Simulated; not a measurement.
# C6H6N2O at 3 levels of theory: results, times and hardware

C6H6N2O (SMILES Cc1cncc(C=O)n1) has 15 atoms, and is taken here as neutral and with spin multiplicity 1. A run at the CCSD(T)/def2-SVP level (156 basis functions) needed 2.2 min, on 2 threads of an Arm Neoverse V2.

Neighbour distances: C–O 1.21 Å, C–N 1.33 to 1.34 Å, C–C 1.40 to 1.50 Å, C–H 1.09 to 1.12 Å. Single points, run with an electronic-structure code. Each run used 2 threads of an Arm Neoverse V2.

| Method | Basis | Energy (hartree) | Correlation energy (hartree) | Wall time | Notes |
| --- | --- | --- | --- | --- | --- |
| MP2 | def2-TZVPP (363 functions) | −416.16754 | −1.56576 | 29 s | 9 frozen orbitals |
| CCSD(T) | def2-SVP (156 functions) | −415.50857 | −1.37553 | 2.2 min | 9 frozen orbitals |

No ratio is drawn from the two times, since the runs differ in settings.

Another geometry was used too. Neighbour distances: C–O 1.20 Å, C–N 1.32 to 1.33 Å, C–C 1.39 to 1.49 Å, C–H 1.08 to 1.11 Å. Single point, run with an electronic-structure code. Settings: def2-SVP (156 functions); no search from other starts. r²SCAN-D4 took 4.5 s on 2 threads of an Arm Neoverse V2. Result: energy −416.42090 hartree, HOMO–LUMO gap 2.80 eV.

The CCSD(T)/def2-SVP run was launched with `dft run input.yaml --threads 2 --pin off --max-ram 5220MiB --events-out events.jsonl --progress --plain --runs-dir runs`.

Each time is the wall time of a single run on a host shared with other jobs, which makes it rough. The program was a development build of December 2026, and later builds may differ in speed. Unless noted, its times include a search for a lower state from other starts. Results belong to these settings; their convergence is not shown here.
